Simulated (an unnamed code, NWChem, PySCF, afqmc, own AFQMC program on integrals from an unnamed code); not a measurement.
# The cost of calculations on SiCl4

SiCl4 has 5 atoms, and is taken here as neutral and with spin multiplicity 1. A run at the AFQMC/CISD/cc-pVDZ level (90 basis functions) finished in afqmc, on one NVIDIA H100 GPU and 2 threads of an AMD EPYC 7R13 (Zen 3), building on an earlier run.

Neighbour distances: Si–Cl 2.03 Å. Single points, computed with the unnamed code.

| Method | Basis | Energy (hartree) | Correlation energy (hartree) | HOMO–LUMO gap (eV) | Wall time | Hardware | Notes |
| --- | --- | --- | --- | --- | --- | --- | --- |
| BLYP | STO-3G (45 functions) | −2106.81640 | – | – | 1.1 s | 1 thread, AMD EPYC 7R13 (Zen 3) |  |
| PBE | STO-3G (45 functions) | −2106.10038 | – | 6.27 | 1.0 s | 1 thread, AMD EPYC 7R13 (Zen 3) |  |
| r²SCAN | STO-3G (45 functions) | −2107.03323 | – | – | 2.8 s | 1 thread, AMD EPYC 7R13 (Zen 3) |  |
| HF | STO-3G (45 functions) | −2104.12272 | – | – | 0.70 s | 1 thread, AMD EPYC 7R13 (Zen 3) | unrestricted |
| B3LYP | STO-3G (45 functions) | −2107.04587 | – | – | 1.2 s | 1 thread, AMD EPYC 7R13 (Zen 3) |  |
| PBE0 | STO-3G (45 functions) | −2106.43292 | – | 8.90 | 1.4 s | 1 thread, AMD EPYC 7R13 (Zen 3) |  |
| ωB97M-V | STO-3G (45 functions) | −2107.31183 | – | 13.42 | 5.5 s | 1 thread, AMD EPYC 7R13 (Zen 3) |  |
| B2PLYP | STO-3G (45 functions) | −2106.28458 | – | – | 1.8 s | 1 thread, AMD EPYC 7R13 (Zen 3) | 25 frozen orbitals |
| RPA@PBE | STO-3G (45 functions) | −2104.22063 | −0.12483 | – | 1.6 s | 1 thread, AMD EPYC 7R13 (Zen 3) | 25 frozen orbitals |
| MRCISD+Q(8,8) | STO-3G (45 functions) | −2104.18774 | – | – | 6.5 s | 1 thread, AMD EPYC 7R13 (Zen 3) | frozen core |
| SC-NEVPT2(8,8) | STO-3G (45 functions) | −2104.18292 | – | – | 5.5 s | 1 thread, AMD EPYC 7R13 (Zen 3) | frozen core |
| CCSD(T) | STO-3G (45 functions) | −2104.18739 | −0.06467 | – | 0.66 s | 1 thread, AMD EPYC 7R13 (Zen 3) | 25 frozen orbitals |
| CCSD(T) | cc-pV(D+d)Z (115 functions) | −2127.87061 | −0.70266 | – | 11 s | 1 thread, AMD EPYC 7R13 (Zen 3) | 25 frozen orbitals |
| CCSD(T) | cc-pV(T+d)Z (195 functions) | −2128.21383 | −0.96303 | – | 18 s | 1 × NVIDIA H100 + 5 threads, AMD EPYC 7R13 (Zen 3) | 25 frozen orbitals; also forces |
| BCCD(T) | STO-3G (45 functions) | −2104.18739 | −0.06467 | – | 0.94 s | 1 thread, AMD EPYC 7R13 (Zen 3) | 25 frozen orbitals |
| CCSDT(Q) | STO-3G (45 functions) | −2104.18778 | −0.06505 | – | 3.1 s | 1 thread, AMD EPYC 7R13 (Zen 3) | 25 frozen orbitals |
| CCSDTQ | STO-3G (45 functions) | −2104.18778 | −0.06505 | – | 94 s | 1 thread, AMD EPYC 7R13 (Zen 3) | 25 frozen orbitals |
| full CI | STO-3G (45 functions) | −2104.18777 | – | – | 26 s | 1 thread, AMD EPYC 7R13 (Zen 3) | 25 frozen orbitals |

With matching settings and hardware, SC-NEVPT2(8,8)/STO-3G took about 5.3 times as long as PBE/STO-3G, CCSDTQ/STO-3G about 90 times and full CI/STO-3G about 25 times. No ratio to PBE/STO-3G is drawn for some of the others, because of different hardware or settings, a very short run or possibly different loads on the hosts. CCSDTQ/STO-3G lies 0.39 millihartree below CCSD(T)/STO-3G. A busy host probably lengthened the run of CCSD(T)/cc-pV(T+d)Z.

Another geometry was used too. Neighbour distances: Si–Cl 2.02 Å. Single points, run with NWChem 7.3.0. Settings: cc-pVDZ (90 functions).

| Method | Energy (hartree) | Correlation energy (hartree) | HOMO–LUMO gap (eV) | Hardware | Notes |
| --- | --- | --- | --- | --- | --- |
| revPBE | −2130.09668 | – | – | 1 thread, AMD EPYC 9R45 (Zen 5) | also forces |
| r²SCAN | −2130.36486 | – | – | 1 thread, AMD EPYC 9R45 (Zen 5) | also forces |
| PBE0 | −2129.78598 | – | 8.98 | 1 thread, AMD EPYC 9R45 (Zen 5) | also forces |
| B2PLYP | −2129.79590 | – | – | 1 thread, Intel Xeon Platinum 8375C (Ice Lake) | 25 frozen orbitals |
| MP2 | −2127.77151 | −0.62190 | – | 1 thread, Intel Xeon Platinum 8375C (Ice Lake) | 25 frozen orbitals; also forces |
| MP3 | −2127.81572 | −0.66610 | – | 1 thread, Intel Xeon Platinum 8375C (Ice Lake) | 25 frozen orbitals |
| CCSD(T) | −2127.83132 | −0.68170 | – | 1 thread, Intel Xeon Platinum 8375C (Ice Lake) | 25 frozen orbitals |

MP2 gives 91 % of the correlation energy of CCSD(T).

Neighbour distances: Si–Cl 2.02 Å. Single point, computed with afqmc (an in-house AFQMC program). Settings: cc-pVDZ (90 functions); 32 correlated electrons; integrals made beforehand; AFQMC/CISD (phaseless, with the CISD trial state; statistical error 0.31 millihartree) on one NVIDIA H100 GPU and 2 threads of an AMD EPYC 7R13 (Zen 3). Result: energy −2127.83339 hartree.

Neighbour distances: Si–Cl 2.03 Å. Single points, computed with PySCF 2.14.0 (with in-house routines). Settings: def2-TZVP (185 functions); density fitting. Each one ran with 1 thread of an Arm Neoverse V1.

| Method | Energy (hartree) | HOMO–LUMO gap (eV) |
| --- | --- | --- |
| PBE-D3(BJ) | −2129.68253 | 6.35 |
| r²SCAN-D3(BJ) | −2130.43399 | 7.11 |
| HF | −2127.20971 | 16.25 |
| PBE0-D3(BJ) | −2129.85750 | 8.81 |

The AFQMC/CISD/cc-pVDZ run was launched with `afqmc ham --method phaseless --trial cisd --walkers 4000 --populations 20 --least-time 60 --time-step 0.005 --steps-per-block 50 --equilibration-blocks 28 --max-blocks 4000 --target-error 0.00034 --factor-cut 1e-05 --seed 9365 --release-times 0.21,0.42,0.63,0.9 --release-step 0.03 --release-every 5 --taylor-order 6`.

Times are wall-clock times, each measured once on a host shared with other jobs, which makes it rough. Other jobs may have used the GPU too. The unnamed code was a development build of December 2026, and later builds may differ in speed. Unless noted, its times include a search for a lower state from other starts. The results hold for the settings shown, and need not be converged.
